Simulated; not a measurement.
# How long does CCSDT(Q) take for TaSi?

TaSi has 2 atoms, and is taken here with a charge of +1 and with spin multiplicity 1. A run at the CCSDT(Q)/def2-TZVPP level (98 basis functions) took 3.1 min, on 1 thread of an Arm Neoverse V2. Every run below took under five minutes.

Neighbour distances: Ta–Si 2.29 Å. Single points, run with an electronic-structure code. Settings: core potential.

| Method | Basis | Energy (hartree) | Correlation energy (hartree) | Wall time | Hardware | Notes |
| --- | --- | --- | --- | --- | --- | --- |
| PBE | def2-TZVPP (98 functions) | −345.93042 | – | 91 s | 1 thread, Arm Neoverse V2 | unrestricted |
| r²SCAN | def2-TZVPP (98 functions) | −346.04238 | – | 4.5 min | 1 thread, Arm Neoverse V2 | unrestricted; also forces |
| HF | def2-TZVPP (98 functions) | −344.93341 | – | 28 s | 1 thread, Arm Neoverse V2 | unrestricted |
| B3LYP | def2-TZVPP (98 functions) | −346.08155 | – | 54 s | 1 thread, Arm Neoverse V2 | unrestricted |
| BHLYP | def2-TZVPP (98 functions) | −345.92333 | – | 79 s | 1 thread, Arm Neoverse V2 | unrestricted |
| HSE06 | def2-TZVPP (98 functions) | −345.89902 | – | 2.1 min | 1 thread, Arm Neoverse V2 | unrestricted |
| B2PLYP | def2-TZVPP (98 functions) | −345.73173 | – | 2.5 min | 1 thread, Arm Neoverse V2 | 9 frozen orbitals; unrestricted |
| RPA@PBE | def2-TZVPP (98 functions) | −345.24662 | −0.37524 | 2.2 min | 1 thread, Arm Neoverse V2 | 9 frozen orbitals; unrestricted |
| CCSD(T) | def2-TZVPP (98 functions) | −345.13289 | −0.25558 | 53 s | 1 thread, Arm Neoverse V2 | 9 frozen orbitals; also forces |
| CCSD(T) | def2-QZVPP (151 functions) | −345.15160 | −0.26488 | 28 s | 1 × NVIDIA H100 + 2 threads, AMD EPYC 7R13 (Zen 3) | 9 frozen orbitals |
| CCSDT(Q) | def2-TZVPP (98 functions) | −345.13851 | −0.26120 | 3.1 min | 1 thread, Arm Neoverse V2 | 9 frozen orbitals |
| CCSDTQ | def2-SVP (50 functions) | −344.98963 | −0.22468 | 72 s | 1 × NVIDIA H100 + 2 threads, AMD EPYC 7R13 (Zen 3) | 9 frozen orbitals |

No ratio to PBE/def2-TZVPP is drawn for the higher levels, because of different hardware or settings or searches for a lower state. ⟨S²⟩ of the unrestricted determinant reaches 2.68, against 0.00 for a pure spin state. CCSDT(Q)/def2-TZVPP lies 5.62 millihartree below CCSD(T)/def2-TZVPP. The T1 diagnostic reaches 0.080, so coupled cluster is less dependable here than usual.

The CCSDT(Q)/def2-TZVPP run was launched with `dft run in.yaml --threads 1 --pin off --events-out ev --progress --plain --max-ram 2393MiB`.

Times are wall-clock times, each measured once on a host shared with other jobs, which makes it rough. Other jobs may have used the GPU too. The times of the program are those of a development build of December 2026. Unless noted, its times include a search for a lower state from other starts. Results belong to these settings; their convergence is not shown here.
